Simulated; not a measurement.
# How long does PBE0 take for CH2BF3?

CH2BF3 has 7 atoms, and is taken here as neutral and with spin multiplicity 1. A run at the PBE0-D4/def2-SVPD level (125 basis functions) took 7.0 s, on 1 thread of an Arm Neoverse N1. Every run below took under ten seconds.

Neighbour distances include: C–F 1.41 Å, B–F 1.30 Å, B–C 1.41 Å, F–H 0.97 Å. No bond of normal length joins CHBF2 and HF, which come within 1.63 Å. Single points, run with an electronic-structure code. Each run used 1 thread of an Intel Xeon at 2.5 GHz (Skylake/Cascade Lake).
- r²SCAN-D4 (def2-SVP, 80 functions; no search from other starts): 3.3 s; energy −363.21136 hartree, HOMO–LUMO gap 4.32 eV
- HF (STO-3G, 27 functions): 0.39 s; energy −356.99610 hartree

No cost ratio is given, since the runs differ in settings.

Another geometry was used too. Neighbour distances include: C–F 1.36 Å, B–F 1.29 Å, B–C 1.40 Å, F–H 0.92 Å. No bond of normal length joins CHBF2 and HF, which come within 2.48 Å. Single point with forces, computed with an electronic-structure code. Settings: def2-SVPD (125 functions). PBE0-D4 took 7.0 s on 1 thread of an Arm Neoverse N1. Result: energy −363.00705 hartree, dipole 2.91 D.

The PBE0-D4/def2-SVPD run was launched with `dft run input.yaml --threads 1 --pin off --max-ram 2560MiB --backend cpu --events-out ev --progress --plain --runs-dir out`.

Each time is the wall time of a single run on a host shared with other jobs, which makes it rough. The program was a development build of December 2026, and later builds may differ in speed. Unless noted, its times include a search for a lower state from other starts. Results belong to these settings; their convergence is not shown here.
